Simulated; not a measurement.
What r²SCAN and CCSD(T) cost for C4H9BrO

C4H9BrO (SMILES COCC(C)Br) has 15 atoms, and is taken here as neutral and with spin multiplicity 1. A run at the CCSD(T)/def2-SVP level (147 basis functions) took 44 s, on 4 threads of an Arm Neoverse V1.

Neighbour distances: C–Br 1.98 Å, C–O 1.41 Å, C–C 1.52 to 1.53 Å, C–H 1.11 to 1.12 Å. Single points, computed with an electronic-structure code. Hardware for each run: 4 threads of an Arm Neoverse V1.

Method   Basis                       Energy (hartree)  Correlation energy (hartree)  Wall time  Notes
MP2      def2-TZVPP (329 functions)  −2805.28116       −1.21392                      9.9 s      14 frozen orbitals
CCSD(T)  def2-SVP (147 functions)    −2804.56631       −1.07713                      44 s       14 frozen orbitals

No cost ratio is given, since the runs differ in settings.

Another geometry was used too. Neighbour distances: C–Br 1.97 Å, C–O 1.40 to 1.41 Å, C–C 1.51 to 1.53 Å, C–H 1.09 to 1.10 Å. Single point, run with an electronic-structure code. Settings: def2-SVP (147 functions); no search from other starts. r²SCAN-D4 took 1.2 s on 2 threads of an AMD EPYC 9R45 (Zen 5). Result: energy −2806.58043 hartree, HOMO–LUMO gap 5.65 eV.

The CCSD(T)/def2-SVP run was launched with:
    dft run input.yaml --threads 4 --pin off --max-ram 7830MiB --events-out events.jsonl --progress --plain --runs-dir runs

Times are wall-clock times, each measured once on a host shared with other jobs, which makes it rough. The times of the program are those of a development build of December 2026. Unless noted, its times include a search for a lower state from other starts. The results hold for the settings shown, and need not be converged.
